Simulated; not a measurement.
# What r²SCAN and CCSD(T) cost for C3H8FGeN

C3H8FGeN (SMILES C[CH](C=N)[GeH2][F]) has 14 atoms, and is taken here as neutral and with spin multiplicity 1. A run at the CCSD(T)/def2-SVP level (142 basis functions) needed 34 s, on 4 threads of an Arm Neoverse V1. Every run below took under a minute.

Neighbour distances include: Ge–F 1.75 Å, Ge–C 1.98 Å, C–N 1.27 Å, C–C 1.51 to 1.53 Å. Single points, computed with an electronic-structure code. Each run used 4 threads of an Arm Neoverse V1.

| Method | Basis | Energy (hartree) | Correlation energy (hartree) | Wall time | Notes |
| --- | --- | --- | --- | --- | --- |
| MP2 | def2-TZVPP (315 functions) | −2348.86533 | −1.22103 | 8.7 s | 14 frozen orbitals |
| CCSD(T) | def2-SVP (142 functions) | −2348.13304 | −1.07756 | 34 s | 14 frozen orbitals |

No cost ratio is given, since the runs differ in settings.

Another geometry was used too. Neighbour distances include: Ge–F 1.75 Å, Ge–C 2.01 Å, C–N 1.25 Å, C–C 1.50 to 1.52 Å. Single point, computed with an electronic-structure code. Settings: def2-SVP (142 functions); no search from other starts. r²SCAN-D4 took 2.2 s on 4 threads of an Arm Neoverse V1. Result: energy −2350.11889 hartree.

The CCSD(T)/def2-SVP run was launched with `dft run input.yaml --threads 4 --pin off --max-ram 7830MiB --events-out events.jsonl --progress --plain --runs-dir runs`.

Each time is the wall time of a single run on a host shared with other jobs, which makes it rough. The program was a development build of December 2026, and later builds may differ in speed. Unless noted, its times include a search for a lower state from other starts. The results hold for the settings shown, and need not be converged.
